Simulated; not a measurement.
# How long does PBE0 take for C4H12Br2Ga2?

C4H12Br2Ga2 has 20 atoms, and is taken here as neutral and with spin multiplicity 3, which need not be its ground state. A run at the PBE0-D4/def2-TZVP level (388 basis functions) took 2.4 min, on 4 threads of an Arm Neoverse V2. Every run below took under five minutes.

Neighbour distances: Ga–Br 2.55 Å, Ga–C 1.95 Å, C–H 1.10 Å. Single points, run with an electronic-structure code. Settings: def2-TZVP (388 functions); unrestricted; no search from other starts. Each one ran with 4 threads of an Arm Neoverse V2.
- PBE-D4 (started from an earlier run): 63 s; energy −9156.12793 hartree
- r²SCAN-D4 (started from an earlier run): 3.2 min; energy −9157.54946 hartree
- PBE0-D4: 2.4 min; energy −9156.39545 hartree

No ratio to PBE-D4 is drawn for r²SCAN-D4 or PBE0-D4, because of different settings or a start from an earlier run.

The PBE0-D4 run was launched with `dft run in.yaml --threads 4 --pin off --events-out ev --progress --plain --max-ram 6963MiB`.

Times are wall-clock times, each measured once on a host shared with other jobs, which makes it rough. The program was a development build of December 2026, and later builds may differ in speed. The results hold for the settings shown, and need not be converged.
